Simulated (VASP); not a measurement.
# What PBE and HSE06 cost for BaCdB

The system is a crystal of composition BaCdB. A run at the HSE06 level (6 atoms, 3×3×1 k mesh) finished in 9.5 min in VASP, with 1 MPI rank on an AMD EPYC 7R13 (Zen 3).

Cell: 6 atoms, space group P6_3/mmc, edges of 4.481, 4.481 and 8.962 Å, angles of 90°, 90° and 120°, 25.98 Å³ per atom. Single points with forces and stress, computed with VASP 6.6.1. Settings: no spin polarisation.

| Method | Basis | k mesh | Gap (eV) | Pressure (GPa) | Wall time | Hardware |
| --- | --- | --- | --- | --- | --- | --- |
| PBE | PAW (B, Ba_sv, Cd), 500 eV | 9×9×4 | none | −0.8 | 4.8 min | 1 MPI rank, Intel Xeon |
| HSE06 | PAW (B, Ba_sv, Cd), 420 eV | 3×3×1 | none | −1.6 | 9.5 min | 1 MPI rank, AMD EPYC 7R13 (Zen 3) |

No ratio is drawn from the two times, since the runs differ in hardware and settings. The time of HSE06 includes a first step with PBE, which took 13 s.

Each step of the HSE06 run was launched with `mpirun -np 1 vasp_std > vasp.out`.

Each time is the wall time of a single run on a host shared with other jobs, which makes it rough. The 3×3×1 mesh is coarse, and a denser one would cost more. The results hold for the settings shown, and need not be converged.
